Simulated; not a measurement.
# ZrRh5 at 2 levels of theory: results, times and hardware

The system is a crystal of composition ZrRh5. A relaxation of cell and atoms at the r²SCAN level (6 atoms, 12×12×8 k mesh) finished in 5.8 min, on 1 thread of an Arm Neoverse V1. Every run below took under ten minutes.

Starting cell: 6 atoms, space group P6/mmm, edges of 5.123, 5.123 and 4.242 Å, angles of 90°, 90° and 120°, 16.07 Å³ per atom. Relaxation of cell and atoms, computed with an electronic-structure code. Settings: plane waves to 500 eV with PAW; a 12×12×8 k mesh; no spin polarisation. r²SCAN took 5.8 min on 1 thread of an Arm Neoverse V1. Result: relaxed volume 15.97 Å³/atom, no gap.

Starting cell: 6 atoms, space group P6/mmm, edges of 5.093, 5.093 and 4.218 Å, angles of 90°, 90° and 120°, 15.79 Å³ per atom. Relaxation of cell and atoms, computed with an electronic-structure code. Settings: plane waves to 420 eV with PAW; a 12×12×8 k mesh; no spin polarisation. PBEsol took 1.9 min on 1 thread of an Arm Neoverse V2. Result: relaxed volume 15.73 Å³/atom, no gap.

The r²SCAN run was launched with `dft run input.yaml --threads 1 --pin off --max-ram 2560MiB --backend cpu --events-out ev --progress --plain --runs-dir out`.

Each time is the wall time of a single run on a host shared with other jobs, which makes it rough. The times of the program are those of a development build of December 2026. The results hold for the settings shown, and need not be converged.
